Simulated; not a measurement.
# How long does r²SCAN take for CH6NO3V?

CH6NO3V has 12 atoms, and is taken here as neutral and with spin multiplicity 1. A run at the r²SCAN-D4/def2-SVP level (131 basis functions) needed 3.9 s, on 2 threads of an Arm Neoverse V1. Every run below took under ten seconds.

Neighbour distances include: V–O 1.60 to 1.61 Å, V–N 1.87 Å, V–C 1.96 Å, N–O 1.41 Å. No bond of normal length joins CH4NO3V, H and H, which come within 0.84 Å. Single points, computed with an electronic-structure code. Each run used 2 threads of an Arm Neoverse V1.
- r²SCAN-D4 (def2-SVP, 131 functions; no search from other starts): 3.9 s; energy −1265.50580 hartree, HOMO–LUMO gap 1.52 eV
- HF (STO-3G, 49 functions): 0.60 s; energy −1249.25176 hartree

No ratio is drawn from the two times, since the runs differ in settings.

The r²SCAN-D4/def2-SVP run was launched with `dft run input.yaml --threads 2 --pin off --max-ram 6090MiB --events-out events.jsonl --progress --plain --runs-dir runs`.

Each time is the wall time of a single run on a shared host, where other jobs can slow it. The program was a development build of December 2026, and later builds may differ in speed. Unless noted, its times include a search for a lower state from other starts. The results hold for the settings shown, and need not be converged.
